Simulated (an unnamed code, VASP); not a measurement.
# BaZnPF: results and run times by method

The system is a crystal of composition BaZnPF.

Starting cell: 8 atoms, space group P4/nmm, edges of 4.156, 4.156 and 9.457 Å, angles of 90°, 20.42 Å³ per atom. Relaxations of cell and atoms, computed with the unnamed code. Settings: no spin polarisation.
- PBE (plane waves to 420 eV with PAW (an earlier set); 6×6×4 mesh): 47 s on 2 threads of an Intel Xeon Platinum 8488C (Sapphire Rapids); relaxed volume 20.72 Å³/atom, gap 0.44 eV
- PBEsol (plane waves to 420 eV with PAW (an earlier set); 6×6×4 mesh): 54 s on 2 threads of an Intel Xeon Platinum 8488C (Sapphire Rapids); relaxed volume 19.64 Å³/atom, gap 0.35 eV
- r²SCAN (plane waves to 500 eV with PAW (an earlier set); 6×6×4 mesh): 1.7 min on 2 threads of an Intel Xeon Platinum 8488C (Sapphire Rapids); relaxed volume 20.37 Å³/atom, gap 0.72 eV
- r²SCAN (plane waves to 500 eV with PAW; 8×8×4 mesh): 3.5 min on 1 thread of a virtual AMD Turin (Zen 5); relaxed volume 20.36 Å³/atom, gap 0.72 eV

No ratio to PBE is drawn for r²SCAN (6×6×4 mesh) or r²SCAN (8×8×4 mesh), since the runs differ in hardware or settings.

Another cell: 8 atoms, space group P4/nmm, edges of 4.203, 4.203 and 9.563 Å, angles of 90°, 21.12 Å³ per atom. Single point with forces and stress, run with VASP 6.6.1. Settings: plane waves to 520 eV with PAW (Ba_sv, F, P, Zn); a 3×3×1 k mesh; no spin polarisation; HSE06. Result: gap 1.26 eV, pressure −1.2 GPa, largest force 0.189 eV/Å.

Each step of the HSE06 run was launched with `mpirun -np 1 vasp_std > vasp.out`.

Times are wall-clock times, each measured once on a shared host, where other jobs can slow it. The times of the unnamed code are those of a development build of December 2026. Gaps are read on the k mesh, which can miss the band edges. Results belong to these settings; their convergence is not shown here.
